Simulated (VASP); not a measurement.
# The cost of calculations on PtCuI2

The system is a crystal of composition PtCuI2. A run at the HSE06 level (8 atoms, 2×2×2 k mesh) finished in 65 min in VASP, with 1 MPI rank on an Intel Xeon Platinum 8375C (Ice Lake).

Cell: 8 atoms, space group Cmcm, edges of 6.439, 6.439 and 6.132 Å, angles of 90°, 90° and 77.7°, 31.04 Å³ per atom. Single points with forces and stress, computed with VASP 6.6.1. Settings: no spin polarisation.

| Method | Basis | k mesh | Gap (eV) | Pressure (GPa) | Largest force (eV/Å) | Wall time | Hardware |
| --- | --- | --- | --- | --- | --- | --- | --- |
| PBE | PAW (Cu, I, Pt), 600 eV | 3×3×3 | none | −7.0 | 0.714 | 4.4 min | 1 MPI rank, Intel Xeon |
| HSE06 | PAW (Cu, I, Pt), 520 eV | 2×2×2 | none | −7.3 | 0.436 | 65 min | 1 MPI rank, Intel Xeon Platinum 8375C (Ice Lake) |

No cost ratio is given, since the runs differ in hardware and settings. The time of HSE06 includes a first step with PBE, which took 1.7 min.

Each step of the HSE06 run was launched with `mpirun -np 1 vasp_std > vasp.out`.

Times are wall-clock times, each measured once on a shared host, where other jobs can slow it. The 2×2×2 mesh is coarse, and a denser one would cost more. The results hold for the settings shown, and need not be converged.
